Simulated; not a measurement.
# How long does PBE0 take for C3H4ClNSSi?

C3H4ClNSSi (SMILES [SiH3]c1scnc1Cl) has 11 atoms, and is taken here as neutral and with spin multiplicity 3, which need not be its ground state. A run at the PBE0/def2-SVPD level (190 basis functions) finished in 8.4 s, on 2 threads of an Intel Xeon 6975P-C (Granite Rapids). Every run below took under ten seconds.

Neighbour distances include: C–Cl 1.73 Å, C–S 1.74 to 1.75 Å, Si–C 1.88 Å, C–N 1.31 to 1.36 Å. Single point, run with an electronic-structure code. Settings: def2-SVPD (190 functions); unrestricted. PBE0 took 8.4 s on 2 threads of an Intel Xeon 6975P-C (Granite Rapids). Result: energy −1318.15229 hartree.

Another geometry was used too. Neighbour distances include: C–Cl 1.70 Å, C–S 1.73 Å, Si–C 1.88 Å, C–N 1.28 to 1.35 Å. Single point, computed with an electronic-structure code. Settings: def2-SVP (130 functions); unrestricted; no search from other starts. r²SCAN-D4 took 4.8 s on 2 threads of an Intel Xeon 6975P-C (Granite Rapids). Result: energy −1318.55999 hartree.

The PBE0/def2-SVPD run was launched with `dft run input.yaml --threads 2 --pin off --max-ram 5220MiB --events-out events.jsonl --progress --plain --runs-dir runs`.

Each time is the wall time of a single run on a shared host, where other jobs can slow it. The program was a development build of December 2026, and later builds may differ in speed. Unless noted, its times include a search for a lower state from other starts. The results hold for the settings shown, and need not be converged.
